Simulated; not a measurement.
# Timings for CH3Mg: PBE, CCSD(T) and more

CH3Mg has 5 atoms, and is taken here as neutral and with spin multiplicity 2. A run at the CCSD(T)/def2-TZVPP level (105 basis functions) took 14 s, on 2 threads of an Arm Neoverse V1. Every run below took under a minute.

Neighbour distances: Mg–C 2.05 Å, Mg–H 1.70 Å, C–H 1.09 Å. Single points, computed with an electronic-structure code. Settings: def2-TZVPP (105 functions); unrestricted. Each one ran with 2 threads of an Arm Neoverse V1.
- PBE-D4: 1.1 s; energy −239.72261 hartree
- r²SCAN-D4: 2.7 s; energy −239.85749 hartree
- B3LYP-D4: 1.4 s; energy −239.94107 hartree
- PBE0-D4: 1.3 s; energy −239.75048 hartree
- ωB97M-V: 4.8 s; energy −239.86636 hartree
- CCSD(T) (2 frozen orbitals): 14 s; energy −239.55767 hartree, correlation energy −0.39364 hartree

No ratio to PBE-D4 is drawn for the higher levels, because of different settings or searches for a lower state.

The CCSD(T) run was launched with `dft run in.yaml --threads 2 --pin off --events-out ev --progress --plain --max-ram 4352MiB`.

Times are wall-clock times, each measured once on a shared host, where other jobs can slow it. The program was a development build of December 2026, and later builds may differ in speed. Unless noted, its times include a search for a lower state from other starts. Results belong to these settings; their convergence is not shown here.
